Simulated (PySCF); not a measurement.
Timings for C2H8EuO2: revPBE, B3LYP and more

C2H8EuO2 has 13 atoms, and is taken here with a charge of +3 and with spin multiplicity 1. A run at the B3LYP level (129 basis functions) finished in 14 s in PySCF, on 2 threads of an Arm Neoverse V1, building on an earlier run.

Neighbour distances: Eu–O 2.20 Å, C–O 1.58 Å, O–H 0.99 Å, C–H 1.10 Å. Single points with forces, computed with PySCF 2.14.0. Settings: Eu lcecp-1-SVP with ECP52, O def2-SVP, H def2-SVP, C def2-SVP (129 functions); density fitting; 6 f electrons in the core, outside the multiplicity; started from an earlier run. Hardware for each run: 2 threads of an Arm Neoverse V1.

Method  Energy (hartree)  HOMO–LUMO gap (eV)  Wall time
revPBE  −265.42667        3.69                14 s
B3LYP   −265.47453        5.51                14 s
TPSSh   −265.47602        4.96                24 s
ωB97X   −265.40317        10.92               18 s

No ratio to revPBE is drawn for B3LYP, TPSSh or ωB97X, because of a start from an earlier run.

The B3LYP run was launched with:
    OMP_NUM_THREADS=2 python run.py

Each time is the wall time of a single run on a shared host, where other jobs can slow it. The results hold for the settings shown, and need not be converged.
